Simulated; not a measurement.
# Timings for Zr32BO64: PBE, HSE06 and more

The system is a supercell of composition Zr32BO64 with a charge of +2 per cell. A run at the HSE06 level (97 atoms, 1×1×1 k mesh) needed 6.7 min, on 8 threads of an Arm Neoverse V2, building on an earlier run. Every run below took under ten minutes.

Cell: 97 atoms, edges of 10.241, 10.241 and 10.568 Å, angles of 90°, 11.43 Å³ per atom. Single points with forces, computed with an electronic-structure code. Settings: a 1×1×1 k mesh; spin-polarised; total moment held. Each one ran with 8 threads of an Arm Neoverse V2.

| Method | Basis | Gap (eV) | Largest force (eV/Å) | Net moment (μB) | Wall time | Notes |
| --- | --- | --- | --- | --- | --- | --- |
| PBE | PAW (an earlier set), 420 eV | 0.46 | 0.033 | 1.00 | 9.8 s | started from an earlier run |
| r²SCAN | PAW (an earlier set), 500 eV | 0.60 | 0.455 | 1.00 | 48 s |  |
| HSE06 | PAW (an earlier set), 420 eV | 1.13 | 0.653 | 1.00 | 6.7 min | started from an earlier run; also populations, field gradients and analysis of states |

No ratio to PBE is drawn for r²SCAN or HSE06, since the runs differ in settings. The gap is 0.67 eV wider with HSE06 than with PBE.

The HSE06 run was launched with `dft run input.yaml --threads 8 --pin off --max-ram 19783MiB --backend cpu --events-out ev --progress --plain --runs-dir out`.

Times are wall-clock times, each measured once on a shared host, where other jobs can slow it. The program was a development build of December 2026, and later builds may differ in speed. With spin, its times can include a search for a lower state. Gaps lie between the cell's highest filled and lowest empty level on the k mesh. Results belong to these settings; their convergence is not shown here.
